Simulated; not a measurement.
# The cost of calculations on Ag2Br2

Ag2Br2 has 4 atoms, and is taken here with a charge of −1 and with spin multiplicity 2. A run at the PBE0-D4/def2-TZVPD level (194 basis functions) took 11 s, on 4 threads of an Arm Neoverse V2, building on an earlier run. Every run below took under a minute.

Neighbour distances: Ag–Ag 2.75 Å, Ag–Br 2.62 Å. Single points, run with an electronic-structure code. Settings: def2-TZVPD (194 functions); unrestricted; no search from other starts; core potential; started from an earlier run. Each one ran with 4 threads of an Arm Neoverse V2.
- PBE-D4: 5.5 s; energy −5441.74368 hartree
- r²SCAN-D4: 14 s; energy −5442.55830 hartree
- PBE0-D4: 11 s; energy −5441.87995 hartree

No ratio to PBE-D4 is drawn for r²SCAN-D4 or PBE0-D4, because of a start from an earlier run. The highest filled level lies above zero in at least one run, where the extra charge is then held only by the finite basis.

The PBE0-D4 run was launched with `dft run in.yaml --threads 4 --pin off --events-out ev --progress --plain --max-ram 3916MiB`.

Times are wall-clock times, each measured once on a host shared with other jobs, which makes it rough. The program was a development build of December 2026, and later builds may differ in speed. The results hold for the settings shown, and need not be converged.
